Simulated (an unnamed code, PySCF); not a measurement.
# Timings for CH9BNP: PBE, MP2 and more

CH9BNP (SMILES C[NH2+][BH2-]P) has 13 atoms, and is taken here as neutral and with spin multiplicity 1. A run at the MP2/def2-TZVPP level (261 basis functions) needed 8.7 s in the unnamed code, on 2 threads of an Intel Xeon at 2.7 GHz.

Neighbour distances include: B–P 1.98 Å, C–N 1.47 Å, B–N 1.63 Å, P–H 1.42 to 1.43 Å. NMR calculations, run with PySCF 2.14.0 (with in-house routines). Settings: pcSseg-2 (277 functions); density fitting. Hardware for each run: 1 thread of an Arm Neoverse V1.

| Method | Mean C shielding (ppm) | Mean H shielding (ppm) | HOMO–LUMO gap (eV) |
| --- | --- | --- | --- |
| KT3 | 145.1 | 28.88 | 3.86 |
| PBE | 142.9 | 28.68 | 3.97 |
| B3LYP | 142.9 | 28.95 | 5.27 |
| PBE0 | 148.2 | 28.80 | 5.79 |
| ωB97X-D | 148.1 | 28.95 | 9.34 |

Another geometry was used too. Neighbour distances include: B–P 1.98 Å, C–N 1.48 Å, B–N 1.64 Å, P–H 1.44 Å. Single points, run with the unnamed code. Each one ran with 2 threads of an Intel Xeon at 2.7 GHz.

| Method | Basis | Energy (hartree) | Correlation energy (hartree) | Wall time | Notes |
| --- | --- | --- | --- | --- | --- |
| MP2 | def2-TZVPP (261 functions) | −463.72602 | −0.69040 | 8.7 s | 8 frozen orbitals |
| CCSD(T) | def2-SVP (105 functions) | −463.42216 | −0.63947 | 9.9 s | 8 frozen orbitals |

No ratio is drawn from the two times, since the runs differ in settings.

Another geometry was used too. Neighbour distances include: B–P 1.96 Å, C–N 1.46 Å, B–N 1.63 Å, P–H 1.40 Å. Single point, run with the unnamed code. Settings: def2-SVP (105 functions); no search from other starts. r²SCAN-D4 took 2.4 s on 2 threads of an Intel Xeon at 2.7 GHz. Result: energy −464.17505 hartree.

The MP2/def2-TZVPP run was launched with `dft run input.yaml --threads 2 --pin off --max-ram 4350MiB --events-out events.jsonl --progress --plain --runs-dir runs`.

Each time is the wall time of a single run on a host shared with other jobs, which makes it rough. The unnamed code was a development build of December 2026, and later builds may differ in speed. Unless noted, its times include a search for a lower state from other starts. Results belong to these settings; their convergence is not shown here.
